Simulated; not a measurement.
# What r²SCAN and PBE0 cost for C2H10B2Si

C2H10B2Si (SMILES BC([SiH3])BC) has 15 atoms, and is taken here as neutral and with spin multiplicity 3, which need not be its ground state. A run at the PBE0/def2-SVPD level (184 basis functions) took 33 s, on 2 threads of an Intel Xeon at 2.5 GHz (Skylake/Cascade Lake).

Neighbour distances include: Si–C 1.91 Å, B–C 1.54 to 1.56 Å, Si–H 1.49 to 1.50 Å, C–H 1.10 to 1.11 Å. Single point, computed with an electronic-structure code. Settings: def2-SVPD (184 functions); unrestricted. PBE0 took 33 s on 2 threads of an Intel Xeon at 2.5 GHz (Skylake/Cascade Lake). Result: energy −420.73534 hartree.

Another geometry was used too. Neighbour distances include: Si–C 1.92 Å, B–C 1.55 to 1.58 Å, Si–H 1.46 to 1.47 Å, C–H 1.09 Å. Single point, computed with an electronic-structure code. Settings: def2-SVP (124 functions); unrestricted; no search from other starts. r²SCAN-D4 took 9.3 s on 2 threads of an Intel Xeon at 2.5 GHz (Skylake/Cascade Lake). Result: energy −420.91499 hartree.

The PBE0/def2-SVPD run was launched with `dft run input.yaml --threads 2 --pin off --max-ram 4350MiB --events-out events.jsonl --progress --plain --runs-dir runs`.

Each time is the wall time of a single run on a host shared with other jobs, which makes it rough. The times of the program are those of a development build of December 2026. Unless noted, its times include a search for a lower state from other starts. The results hold for the settings shown, and need not be converged.
